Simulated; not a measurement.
# C2H6FIn at 4 levels of theory: results, times and hardware

C2H6FIn has 10 atoms, and is taken here as neutral and with spin multiplicity 3, which need not be its ground state. A run at the CCSD(T)/def2-mTZVPP level (128 basis functions) took 49 s, on 4 threads of an Arm Neoverse V2.

Neighbour distances: In–F 1.99 Å, In–C 2.17 Å, C–H 1.10 Å. Single points, computed with an electronic-structure code. Settings: def2-TZVP (179 functions); unrestricted; no search from other starts; core potential. Each run used 4 threads of an Intel Xeon at 2.5 GHz.

| Method | Energy (hartree) | Wall time | Notes |
| --- | --- | --- | --- |
| PBE-D4 | −369.53352 | 8.5 s | started from an earlier run |
| r²SCAN-D4 | −369.71433 | 9.0 s | started from an earlier run |
| PBE0-D4 | −369.53264 | 15 s |  |

No ratio to PBE-D4 is drawn for r²SCAN-D4 or PBE0-D4, because of different settings or a start from an earlier run.

Another geometry was used too. Neighbour distances: In–F 2.04 Å, In–C 1.94 to 2.28 Å, C–H 0.95 to 1.30 Å. The geometry need not be a minimum. Single point, run with an electronic-structure code. Settings: def2-mTZVPP (128 functions); unrestricted; density fitting; core potential. CCSD(T) (12 frozen orbitals) took 49 s on 4 threads of an Arm Neoverse V2. Result: energy −368.36374 hartree, correlation energy −0.62646 hartree.

The CCSD(T)/def2-mTZVPP run was launched with `dft run in.yaml --threads 4 --pin off --events-out ev --progress --plain --max-ram 10444MiB`.

Each time is the wall time of a single run on a shared host, where other jobs can slow it. The program was a development build of December 2026, and later builds may differ in speed. Unless noted, its times include a search for a lower state from other starts. Results belong to these settings; their convergence is not shown here.
